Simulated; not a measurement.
# What r²SCAN and CCSD(T) cost for C7H7NS

C7H7NS (SMILES C=Cc1ccncc1S) has 16 atoms, and is taken here as neutral and with spin multiplicity 1. A run at the CCSD(T)/def2-SVP level (165 basis functions) finished in 3.1 min, on 2 threads of an Intel Xeon at 2.5 GHz (Skylake/Cascade Lake). Every run below took under five minutes.

Neighbour distances include: C–S 1.78 Å, C–N 1.34 Å, C–C 1.35 to 1.47 Å, S–H 1.36 Å. Single points, run with an electronic-structure code. Each run used 2 threads of an Intel Xeon at 2.5 GHz (Skylake/Cascade Lake).

| Method | Basis | Energy (hartree) | Correlation energy (hartree) | Wall time | Notes |
| --- | --- | --- | --- | --- | --- |
| MP2 | def2-TZVPP (388 functions) | −722.70371 | −1.48043 | 89 s | 13 frozen orbitals |
| CCSD(T) | def2-SVP (165 functions) | −722.05138 | −1.32081 | 3.1 min | 13 frozen orbitals |

No ratio is drawn from the two times, since the runs differ in settings.

Another geometry was used too. Neighbour distances include: C–S 1.77 Å, C–N 1.32 Å, C–C 1.33 to 1.46 Å, S–H 1.33 Å. Single point, run with an electronic-structure code. Settings: def2-SVP (165 functions); no search from other starts. r²SCAN-D4 took 7.5 s on 2 threads of an Intel Xeon at 2.5 GHz (Skylake/Cascade Lake). Result: energy −723.29479 hartree, HOMO–LUMO gap 3.55 eV.

The CCSD(T)/def2-SVP run was launched with `dft run input.yaml --threads 2 --pin off --max-ram 5220MiB --events-out events.jsonl --progress --plain --runs-dir runs`.

Each time is the wall time of a single run on a host shared with other jobs, which makes it rough. The program was a development build of December 2026, and later builds may differ in speed. Unless noted, its times include a search for a lower state from other starts. Results belong to these settings; their convergence is not shown here.
